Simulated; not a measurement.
# What r²SCAN and CCSD(T) cost for C4H7BGeN2

C4H7BGeN2 (SMILES Bc1cnc[c]([GeH3])n1) has 15 atoms, and is taken here as neutral and with spin multiplicity 1. A run at the CCSD(T)/def2-SVP level (165 basis functions) took 3.0 min, on 2 threads of an Arm Neoverse V1. Every run below took under five minutes.

Neighbour distances include: Ge–C 1.98 Å, C–N 1.33 to 1.36 Å, C–C 1.41 Å, B–C 1.56 Å. Single points, run with an electronic-structure code. Each one ran with 2 threads of an Arm Neoverse V1.

| Method | Basis | Energy (hartree) | Correlation energy (hartree) | Wall time | Notes |
| --- | --- | --- | --- | --- | --- |
| MP2 | def2-TZVPP (363 functions) | −2365.92643 | −1.37093 | 37 s | 16 frozen orbitals |
| CCSD(T) | def2-SVP (165 functions) | −2365.20777 | −1.23683 | 3.0 min | 16 frozen orbitals |

No ratio is drawn from the two times, since the runs differ in settings.

Another geometry was used too. Neighbour distances include: Ge–C 1.95 Å, C–N 1.32 to 1.34 Å, C–C 1.39 to 1.40 Å, B–C 1.56 Å. Single point, run with an electronic-structure code. Settings: def2-SVP (165 functions); no search from other starts. r²SCAN-D4 took 6.6 s on 2 threads of an Arm Neoverse V1. Result: energy −2367.28602 hartree, HOMO–LUMO gap 2.38 eV.

The CCSD(T)/def2-SVP run was launched with `dft run input.yaml --threads 2 --pin off --max-ram 5220MiB --events-out events.jsonl --progress --plain --runs-dir runs`.

Times are wall-clock times, each measured once on a shared host, where other jobs can slow it. The program was a development build of December 2026, and later builds may differ in speed. Unless noted, its times include a search for a lower state from other starts. The results hold for the settings shown, and need not be converged.
